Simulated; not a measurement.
# How long does CCSD(T) take for C6H16Ge?

C6H16Ge (SMILES C[CH](C)[GeH2][CH](C)C) has 23 atoms, and is taken here as neutral and with spin multiplicity 1. A run at the CCSD(T)/def2-TZVPP level (458 basis functions) finished in 26 s, on one NVIDIA H100 GPU and 4 threads of an AMD EPYC 7R13 (Zen 3). Every run below took under a minute.

Neighbour distances: Ge–C 1.97 to 1.98 Å, C–C 1.52 Å, Ge–H 1.55 Å, C–H 1.09 to 1.10 Å. Single points, computed with an electronic-structure code. Each run used one NVIDIA H100 GPU and 4 threads of an AMD EPYC 7R13 (Zen 3).

| Method | Basis | Energy (hartree) | Correlation energy (hartree) | HOMO–LUMO gap (eV) | Dipole (D) | Wall time | Notes |
| --- | --- | --- | --- | --- | --- | --- | --- |
| LDA | def2-TZVPP (458 functions) | −2309.91334 | – | 6.10 | – | 3.2 s |  |
| BLYP-D4 | def2-TZVPP (458 functions) | −2315.29626 | – | 6.19 | – | 2.7 s |  |
| B97M-V | def2-TZVPP (458 functions) | −2314.98828 | – | 6.65 | – | 3.8 s |  |
| r²SCAN-D4 | def2-TZVPP (458 functions) | −2315.20670 | – | 7.00 | 0.80 | 3.9 s | also forces |
| BHLYP-D4 | def2-TZVPP (458 functions) | −2315.20760 | – | 9.98 | – | 2.2 s |  |
| HSE06-D4 | def2-TZVPP (458 functions) | −2314.80271 | – | 7.45 | – | 2.8 s |  |
| PBE0-D4 | def2-TZVPP (458 functions) | −2314.81936 | – | 8.22 | – | 2.8 s |  |
| B2PLYP | def2-TZVPP (458 functions) | −2314.75673 | – | – | – | 3.3 s | 15 frozen orbitals |
| MP2 | def2-QZVPP (911 functions) | −2313.69398 | −1.66757 | – | – | 8.0 s | 15 frozen orbitals |
| RPA@PBE | def2-TZVPP (458 functions) | −2314.13175 | −2.24185 | – | – | 5.5 s | 15 frozen orbitals |
| CCSD(T) | def2-TZVPP (458 functions) | −2313.44282 | −1.46907 | – | – | 26 s | 15 frozen orbitals |

No ratio to LDA/def2-TZVPP is drawn for the higher levels, because of different settings or a GPU on a shared host.

The CCSD(T)/def2-TZVPP run was launched with `dft run in.yaml --threads 4 --pin off --events-out ev --progress --plain --max-ram 46080MiB --backend cuda --devices 0, --max-vram 37GiB`.

Times are wall-clock times, each measured once on a host shared with other jobs, which makes it rough. Other jobs may have used the GPU too. The times of the program are those of a development build of December 2026. Unless noted, its times include a search for a lower state from other starts. The results hold for the settings shown, and need not be converged.
